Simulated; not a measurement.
# Li12F12: results and run times by method

Li12F12 has 24 atoms, and is taken here with a charge of +1 and with spin multiplicity 2. A run at the PBE0-D4/def2-SVP level (276 basis functions) needed 42 s, on 4 threads of an Intel Xeon Platinum 8488C (Sapphire Rapids).

Neighbour distances: Li–F 1.73 to 1.84 Å, Li–Li 2.40 to 3.19 Å. Single points, computed with an electronic-structure code. Settings: def2-SVP (276 functions); unrestricted; no search from other starts. Hardware for each run: 4 threads of an Intel Xeon Platinum 8488C (Sapphire Rapids).

| Method | Energy (hartree) | Wall time | Notes |
| --- | --- | --- | --- |
| PBE-D4 | −1287.36704 | 19 s | started from an earlier run |
| PBE0-D4 | −1287.36865 | 42 s |  |

No ratio is drawn from the two times, since the runs differ in settings.

The starting geometry is the same as above. Geometry optimisation, computed with an electronic-structure code. Settings: def2-SVP (276 functions); unrestricted; no search from other starts. r²SCAN-D4 took 1.7 min on 4 threads of an Intel Xeon Platinum 8488C (Sapphire Rapids). Result: energy −1288.22623 hartree.

The PBE0-D4 run was launched with `dft run in.yaml --threads 4 --pin off --events-out ev --progress --plain --max-ram 6963MiB`.

Times are wall-clock times, each measured once on a shared host, where other jobs can slow it. The program was a development build of December 2026, and later builds may differ in speed. Results belong to these settings; their convergence is not shown here.
